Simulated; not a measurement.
# How long does r²SCAN take for BaFeO2?

The system is a crystal of composition BaFeO2. A run at the r²SCAN level (8 atoms, 8×8×4 k mesh) took 7.0 min, on 1 thread of an Intel Xeon at 2.7 GHz.

Starting cell: 8 atoms, space group Pmmn, edges of 3.652, 4.175 and 8.064 Å, angles of 90°, 15.37 Å³ per atom. Relaxation of cell and atoms, run with an electronic-structure code. Further output: populations. Settings: plane waves to 420 eV with PAW; an 8×8×4 k mesh; spin-polarised. PBE took 11 min on 1 thread of an Intel Xeon at 2.7 GHz. Result: relaxed volume 15.36 Å³/atom, no gap, net moment 8.00 μB.

Another cell: 8 atoms, space group Pmmn, edges of 3.658, 4.176 and 8.047 Å, angles of 90°, 15.36 Å³ per atom. Single point with forces, stress and populations, run with an electronic-structure code. Settings: plane waves to 500 eV with PAW; an 8×8×4 k mesh; spin-polarised. r²SCAN took 7.0 min on 1 thread of an Intel Xeon at 2.7 GHz. Result: no gap, pressure −1.2 GPa, net moment 8.00 μB.

The r²SCAN run was launched with `dft run input.yaml --threads 1 --pin off --max-ram 2560MiB --backend cpu --events-out ev --progress --plain --runs-dir out`.

Times are wall-clock times, each measured once on a host shared with other jobs, which makes it rough. The program was a development build of December 2026, and later builds may differ in speed. With spin, its times can include a search for a lower state. Some runs may not have reached the lowest state. The results hold for the settings shown, and need not be converged.
